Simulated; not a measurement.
# Timings for C2H3Sb: HF and r²SCAN

C2H3Sb has 6 atoms, and is taken here as neutral and with spin multiplicity 3, which need not be its ground state. A run at the r²SCAN-D4/def2-SVP level (69 basis functions) finished in 1.5 s, on 1 thread of an Intel Xeon 6975P-C (Granite Rapids). Every run below took under ten seconds.

Neighbour distances: C–C 1.19 Å, Sb–H 1.76 Å, C–H 1.05 Å. No bond of normal length joins C2H2 and SbH, which come within 3.75 Å. Single points, computed with an electronic-structure code. Settings: unrestricted. Each run used 1 thread of an Intel Xeon 6975P-C (Granite Rapids).
- r²SCAN-D4 (def2-SVP, 69 functions; no search from other starts; core potential): 1.5 s; energy −318.11542 hartree
- HF (STO-3G, 40 functions): 0.96 s; energy −6327.77053 hartree

No cost ratio is given, since the runs differ in settings.

The r²SCAN-D4/def2-SVP run was launched with `dft run input.yaml --threads 1 --pin off --max-ram 2610MiB --events-out events.jsonl --progress --plain --runs-dir runs`.

Times are wall-clock times, each measured once on a shared host, where other jobs can slow it. The times of the program are those of a development build of December 2026. Unless noted, its times include a search for a lower state from other starts. The results hold for the settings shown, and need not be converged.
